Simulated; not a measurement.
# The cost of calculations on GeSiOF2

GeSiOF2 has 5 atoms, and is taken here as neutral and with spin multiplicity 3, which need not be its ground state. A run at the PBE0/def2-TZVPD level (217 basis functions) finished in 25 s, on 1 thread of an Arm Neoverse V2. Every run below took under a minute.

Neighbour distances: Ge–F 1.76 Å, Ge–O 1.80 Å, Si–F 1.65 Å, Si–O 1.67 Å. Single point, computed with an electronic-structure code. Settings: def2-TZVPD (217 functions); unrestricted. PBE0 took 25 s on 1 thread of an Arm Neoverse V2. Result: energy −2640.93232 hartree.

Another geometry was used too. Neighbour distances: Ge–F 1.84 Å, Ge–O 1.74 Å, Si–F 1.64 Å, Si–O 1.61 Å. Single point, run with an electronic-structure code. Settings: def2-SVP (92 functions); unrestricted; no search from other starts. r²SCAN-D4 took 6.0 s on 1 thread of an Arm Neoverse V2. Result: energy −2640.70742 hartree.

The PBE0/def2-TZVPD run was launched with `dft run input.yaml --threads 1 --pin off --max-ram 2610MiB --events-out events.jsonl --progress --plain --runs-dir runs`.

Times are wall-clock times, each measured once on a shared host, where other jobs can slow it. The program was a development build of December 2026, and later builds may differ in speed. Unless noted, its times include a search for a lower state from other starts. Results belong to these settings; their convergence is not shown here.
